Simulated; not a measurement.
# The cost of calculations on As3

As3 has 3 atoms, and is taken here with a charge of −1 and with spin multiplicity 3, which need not be its ground state. A run at the RPA@PBE/def2-TZVPD level (162 basis functions) finished in 3.2 s, on 4 threads of an Arm Neoverse V2, building on an earlier run. Every run below took under a minute.

Neighbour distances: As–As 2.41 Å. Single points, run with an electronic-structure code. Settings: unrestricted; no search from other starts. Each run used 4 threads of an Arm Neoverse V2.

| Method | Basis | Energy (hartree) | Correlation energy (hartree) | Wall time | Notes |
| --- | --- | --- | --- | --- | --- |
| PBE-D4 | def2-TZVPD (162 functions) | −6706.72715 | – | 2.2 s | started from an earlier run |
| revPBE-D4 | def2-TZVPD (162 functions) | −6707.20094 | – | 2.2 s | started from an earlier run |
| r²SCAN-D4 | def2-TZVPD (162 functions) | −6707.69839 | – | 5.5 s | started from an earlier run |
| HF | STO-3G (54 functions) | −6627.76974 | – | 0.30 s |  |
| PBE0-D4 | def2-TZVPD (162 functions) | −6706.91281 | – | 4.3 s | started from an earlier run |
| r²SCANh-D4 | def2-TZVPD (162 functions) | −6707.68131 | – | 7.5 s | started from an earlier run |
| ωB97M-V | def2-TZVPD (162 functions) | −6707.34154 | – | 12 s | started from an earlier run |
| PBE-QIDH | def2-TZVPD (162 functions) | −6705.93669 | – | 6.0 s | 27 frozen orbitals; started from an earlier run |
| MP2 | def2-TZVPD (162 functions) | −6703.44450 | −0.76419 | 3.9 s | 27 frozen orbitals; started from an earlier run |
| RPA@PBE | def2-TZVPD (162 functions) | −6703.74162 | −1.12191 | 3.2 s | 27 frozen orbitals; started from an earlier run |

No ratio to PBE-D4/def2-TZVPD is drawn for the higher levels, because of a start from an earlier run. The highest filled level lies above zero in at least one run, where the extra charge is then held only by the finite basis.

The RPA@PBE/def2-TZVPD run was launched with `dft run in.yaml --threads 4 --pin off --events-out ev --progress --plain --max-ram 3916MiB`.

Times are wall-clock times, each measured once on a shared host, where other jobs can slow it. The program was a development build of December 2026, and later builds may differ in speed. Results belong to these settings; their convergence is not shown here.
